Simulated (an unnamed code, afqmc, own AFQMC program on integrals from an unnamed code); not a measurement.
# What PBE and CCSDT(Q) cost for ScNH2

ScNH2 has 4 atoms, and is taken here with a charge of +1 and with spin multiplicity 2. A run at the CCSDT(Q)/def2-TZVP level (88 basis functions) needed 60 s in the unnamed code, on one NVIDIA H100 GPU and 1 thread of an AMD EPYC 7R13 (Zen 3).

Neighbour distances: Sc–N 1.91 Å, N–H 1.01 Å. Single points, run with the unnamed code. Settings: unrestricted.

| Method | Basis | Energy (hartree) | Correlation energy (hartree) | Wall time | Hardware | Notes |
| --- | --- | --- | --- | --- | --- | --- |
| PBE | def2-TZVP (88 functions) | −816.14142 | – | 18 s | 1 thread, AMD EPYC 7R13 (Zen 3) |  |
| r²SCAN | def2-TZVP (88 functions) | −816.36616 | – | 45 s | 1 thread, AMD EPYC 7R13 (Zen 3) |  |
| B3LYP | def2-TZVP (88 functions) | −816.44747 | – | 17 s | 1 thread, AMD EPYC 7R13 (Zen 3) |  |
| PBE0 | def2-TZVP (88 functions) | −816.17462 | – | 15 s | 1 thread, AMD EPYC 7R13 (Zen 3) |  |
| ωB97M-V | def2-TZVP (88 functions) | −816.35919 | – | 30 s | 1 thread, AMD EPYC 7R13 (Zen 3) |  |
| B2PLYP | def2-TZVP (88 functions) | −816.15107 | – | 20 s | 1 thread, AMD EPYC 7R13 (Zen 3) | 10 frozen orbitals |
| CCSD(T) | def2-TZVPP (123 functions) | −815.46554 | −0.27004 | 20 s | 1 × NVIDIA H100 + 1 thread, AMD EPYC 7R13 (Zen 3) | 10 frozen orbitals |
| CCSD(T) | def2-QZVPP (210 functions) | −815.49835 | −0.28505 | 56 s | 1 × NVIDIA H100 + 1 thread, AMD EPYC 7R13 (Zen 3) | 10 frozen orbitals |
| CCSDT(Q) | def2-TZVP (88 functions) | −815.45633 | −0.26392 | 60 s | 1 × NVIDIA H100 + 1 thread, AMD EPYC 7R13 (Zen 3) | 10 frozen orbitals |

No ratio to PBE/def2-TZVP is drawn for the higher levels, because of different hardware or settings or searches for a lower state. The T1 diagnostic reaches 0.070, so coupled cluster is less dependable here than usual.

The geometry is the same as above. Single point, computed with afqmc (an in-house AFQMC program). Settings: def2-TZVP (88 functions); unrestricted; 9 correlated electrons; integrals made beforehand. AFQMC/CISD (phaseless, with the CISD trial state; statistical error 0.20 millihartree) result: energy −815.45618 hartree.

The CCSDT(Q)/def2-TZVP run was launched with `dft run in.yaml --threads 1 --pin off --events-out ev --progress --plain --max-ram 16896MiB --backend cuda --devices 0, --max-vram 18GiB`.

Each time is the wall time of a single run on a shared host, where other jobs can slow it. Other jobs may have used the GPU too. The unnamed code was a development build of December 2026, and later builds may differ in speed. Unless noted, its times include a search for a lower state from other starts. The results hold for the settings shown, and need not be converged.
